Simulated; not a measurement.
Timings for Sn15HSe16: PBE, HSE06 and more

The system is a supercell of composition Sn15HSe16. A run at the HSE06 level (32 atoms, 1×1×1 shifted k mesh) finished in 76 s, on one NVIDIA H100 GPU and 2 threads of an AMD EPYC 7R13 (Zen 3), building on an earlier run.

Cell: 32 atoms, edges of 11.812, 8.416 and 9.117 Å, angles of 90°, 28.32 Å³ per atom. Single points with forces, run with an electronic-structure code. Settings: a 1×1×1 shifted k mesh; spin-polarised; total moment held. Each run used one NVIDIA H100 GPU and 2 threads of an AMD EPYC 7R13 (Zen 3).

Method  Basis                         Gap (eV)  Largest force (eV/Å)  Net moment (μB)  Wall time  Notes
PBE     PAW (an earlier set), 550 eV  0.24      0.010                 1.00             18 s
r²SCAN  PAW (an earlier set), 500 eV  0.44      0.363                 1.00             20 s
HSE06   PAW (an earlier set), 420 eV  –         0.349                 –                76 s       started from an earlier run; also populations, field gradients and analysis of states

No ratio to PBE is drawn for r²SCAN or HSE06, since the runs differ in settings. At one k point in this cell, the results of HSE06 may be off.

Times are wall-clock times, each measured once on a shared host, where other jobs can slow it. Other jobs may have used the GPU too. The program was a development build of December 2026, and later builds may differ in speed. With spin, its times can include a search for a lower state. Gaps lie between the cell's highest filled and lowest empty level on the k mesh. The 1×1×1 mesh is coarse, and a denser one would cost more. The results hold for the settings shown, and need not be converged.
